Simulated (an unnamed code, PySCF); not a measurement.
# Timings for C3H7FO3S: r²SCAN, CCSD(T) and more

C3H7FO3S (SMILES CCS(=O)(=O)OCF) has 15 atoms, and is taken here as neutral and with spin multiplicity 1. A run at the CCSD(T)/def2-SVP level (151 basis functions) needed 59 s in the unnamed code, on 4 threads of an Arm Neoverse V1.

Neighbour distances include: S–O 1.45 to 1.68 Å, C–S 1.81 Å, C–F 1.37 Å, C–O 1.39 Å. Single points, run with the unnamed code. Each one ran with 4 threads of an Arm Neoverse V1.

| Method | Basis | Energy (hartree) | Correlation energy (hartree) | Wall time | Notes |
| --- | --- | --- | --- | --- | --- |
| MP2 | def2-TZVPP (357 functions) | −841.07129 | −1.67128 | 12 s | 12 frozen orbitals |
| CCSD(T) | def2-SVP (151 functions) | −840.06100 | −1.39588 | 59 s | 12 frozen orbitals |

No cost ratio is given, since the runs differ in settings.

Another geometry was used too. Neighbour distances include: S–O 1.42 to 1.65 Å, C–S 1.80 Å, C–F 1.37 Å, C–O 1.37 Å. TDDFT calculation with polarisability, computed with PySCF 2.14.0 (with in-house routines). Settings: def2-SVPD (235 functions); density fitting; PBE0 (6 singlets and 2 triplets). Result: lowest singlet excitation 8.39 eV, HOMO–LUMO gap 9.67 eV.

Another geometry was used too. Neighbour distances include: S–O 1.42 to 1.65 Å, C–S 1.81 Å, C–F 1.37 Å, C–O 1.37 Å. Single point, run with the unnamed code. Settings: def2-SVP (151 functions); no search from other starts. r²SCAN-D4 took 2.5 s on 4 threads of an Arm Neoverse V1. Result: energy −841.46371 hartree.

The CCSD(T)/def2-SVP run was launched with `dft run input.yaml --threads 4 --pin off --max-ram 7830MiB --events-out events.jsonl --progress --plain --runs-dir runs`.

Times are wall-clock times, each measured once on a host shared with other jobs, which makes it rough. The times of the unnamed code are those of a development build of December 2026. Unless noted, its times include a search for a lower state from other starts. The results hold for the settings shown, and need not be converged.
